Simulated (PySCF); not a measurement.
# How long does PBE0 take for C6H6O3?

C6H6O3 (SMILES CC(=O)c1cc(O)co1) has 15 atoms, and is taken here as neutral and with spin multiplicity 1. An NMR calculation at the PBE0/pcSseg-1 level (183 basis functions) finished in 26 s in PySCF, on 1 thread of an Intel Xeon Platinum 8488C (Sapphire Rapids).

Neighbour distances: C–O 1.21 to 1.35 Å, C–C 1.37 to 1.51 Å, O–H 0.96 Å, C–H 1.07 to 1.09 Å. NMR calculation, computed with PySCF 2.14.0 (with in-house routines). Settings: pcSseg-1 (183 functions); density fitting. PBE0 took 26 s on 1 thread of an Intel Xeon Platinum 8488C (Sapphire Rapids). Result: mean C shielding 57.3 ppm, mean H shielding 27.46 ppm, HOMO–LUMO gap 5.12 eV.

Another geometry was used too. Neighbour distances: C–O 1.21 to 1.35 Å, C–C 1.37 to 1.51 Å, O–H 0.97 Å, C–H 1.08 to 1.09 Å. NMR calculation, computed with PySCF 2.14.0 (with in-house routines). Settings: def2-SVP (156 functions); density fitting. BLYP took 28 s on 1 thread of an Intel Xeon Platinum 8488C (Sapphire Rapids). Result: mean C shielding 69.4 ppm, mean H shielding 27.94 ppm, HOMO–LUMO gap 3.22 eV.

Times are wall-clock times, each measured once on a shared host, where other jobs can slow it. The results hold for the settings shown, and need not be converged.
